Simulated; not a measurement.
# What HF and r²SCAN cost for CH5NSZn

CH5NSZn (SMILES C=[N+](S)[ZnH2-]) has 9 atoms, and is taken here as neutral and with spin multiplicity 1. A run at the r²SCAN-D4/def2-SVP level (102 basis functions) finished in 1.7 s, on 2 threads of an Arm Neoverse V2.

Neighbour distances include: Zn–N 2.28 Å, N–S 1.67 Å, C–N 1.27 Å, Zn–H 1.50 to 1.52 Å. Single points, computed with an electronic-structure code. Each run used 2 threads of an Arm Neoverse V2.

| Method | Basis | Energy (hartree) | Wall time | Notes |
| --- | --- | --- | --- | --- |
| r²SCAN-D4 | def2-SVP (102 functions) | −2272.83287 | 1.7 s | no search from other starts |
| HF | STO-3G (42 functions) | −2244.33524 | 1.2 s |  |

No ratio is drawn from the two times, since the runs differ in settings.

The r²SCAN-D4/def2-SVP run was launched with `dft run input.yaml --threads 2 --pin off --max-ram 4350MiB --events-out events.jsonl --progress --plain --runs-dir runs`.

Each time is the wall time of a single run on a shared host, where other jobs can slow it. The program was a development build of December 2026, and later builds may differ in speed. Unless noted, its times include a search for a lower state from other starts. The results hold for the settings shown, and need not be converged.
